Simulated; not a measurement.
# What HF and r²SCAN cost for C4H4Li

C4H4Li (SMILES [CH][C]1[Li][C]1C) has 9 atoms, and is taken here as neutral and with spin multiplicity 2. A run at the r²SCAN-D4/def2-SVP level (85 basis functions) finished in 2.1 s, on 2 threads of an Intel Xeon at 2.7 GHz. Every run below took under ten seconds.

Neighbour distances: C–C 1.23 to 1.50 Å, Li–C 1.88 to 2.33 Å, C–H 1.05 to 1.10 Å. Single points, run with an electronic-structure code. Settings: unrestricted. Each run used 2 threads of an Intel Xeon at 2.7 GHz.
- r²SCAN-D4 (def2-SVP, 85 functions; no search from other starts): 2.1 s; energy −162.00505 hartree
- HF (STO-3G, 29 functions): 0.35 s; energy −159.13659 hartree

No cost ratio is given, since the runs differ in settings. ⟨S²⟩ of the unrestricted determinant reaches 1.09, against 0.75 for a pure spin state.

The r²SCAN-D4/def2-SVP run was launched with `dft run input.yaml --threads 2 --pin off --max-ram 4350MiB --events-out events.jsonl --progress --plain --runs-dir runs`.

Times are wall-clock times, each measured once on a shared host, where other jobs can slow it. The times of the program are those of a development build of December 2026. Unless noted, its times include a search for a lower state from other starts. Results belong to these settings; their convergence is not shown here.
